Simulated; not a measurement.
The cost of calculations on C2H4B

C2H4B (SMILES BC=[CH]) has 7 atoms, and is taken here as neutral and with spin multiplicity 2. A run at the CCSD(T)/def2-TZVPP level (149 basis functions) finished in 41 s, on 2 threads of an Arm Neoverse V1.

Neighbour distances: C–C 1.31 Å, B–C 1.54 Å, C–H 1.08 to 1.10 Å, B–H 1.19 to 1.20 Å. Single points, run with an electronic-structure code. Settings: def2-TZVPP (149 functions); unrestricted. Each one ran with 2 threads of an Arm Neoverse V1.

Method     Energy (hartree)  Correlation energy (hartree)  Wall time  Notes
PBE-D4     −103.21960        –                             1.8 s
r²SCAN-D4  −103.30746        –                             4.4 s
B3LYP-D4   −103.39279        –                             2.4 s
PBE0-D4    −103.23763        –                             2.5 s
ωB97M-V    −103.31431        –                             7.0 s
CCSD(T)    −103.12440        −0.43704                      41 s       3 frozen orbitals

No ratio to PBE-D4 is drawn for the higher levels, because of different settings or searches for a lower state. ⟨S²⟩ of the unrestricted determinant reaches 0.96, against 0.75 for a pure spin state.

The CCSD(T) run was launched with:
    dft run in.yaml --threads 2 --pin off --events-out ev --progress --plain --max-ram 4352MiB

Each time is the wall time of a single run on a shared host, where other jobs can slow it. The times of the program are those of a development build of December 2026. Unless noted, its times include a search for a lower state from other starts. The results hold for the settings shown, and need not be converged.
